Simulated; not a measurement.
# BSiSbNH7: results and run times by method

BSiSbNH7 has 11 atoms, and is taken here as neutral and with spin multiplicity 1. A geometry optimisation at the PBE0/def2-SVP level (107 basis functions) needed 2.5 min, on 2 threads of an Arm Neoverse V1. Every run below took under five minutes.

Neighbour distances at the start include: B–Sb 2.25 Å, B–Si 1.92 Å, B–N 1.46 Å, Sb–H 1.70 to 1.81 Å. Geometry optimisation, run with an electronic-structure code. Settings: def2-SVP (107 functions); core potential. PBE0 took 2.5 min on 2 threads of an Arm Neoverse V1. Result: energy −613.19388 hartree, dipole 2.88 D.

Neighbour distances at the start include: B–Sb 2.30 Å, B–Si 2.02 Å, B–N 1.40 Å, Sb–H 1.73 to 1.74 Å. Geometry optimisation, computed with an electronic-structure code. Settings: def2-SVP (107 functions); core potential. HF took 2.6 min on 1 thread of an Arm Neoverse V2. Result: energy −611.25713 hartree, dipole 2.80 D.

The PBE0 run was launched with `dft run input.yaml --threads 2 --pin off --max-ram 3072MiB --backend cpu --events-out ev --progress --plain --runs-dir out`.

Each time is the wall time of a single run on a host shared with other jobs, which makes it rough. The program was a development build of December 2026, and later builds may differ in speed. Unless noted, its times include a search for a lower state from other starts. The results hold for the settings shown, and need not be converged.
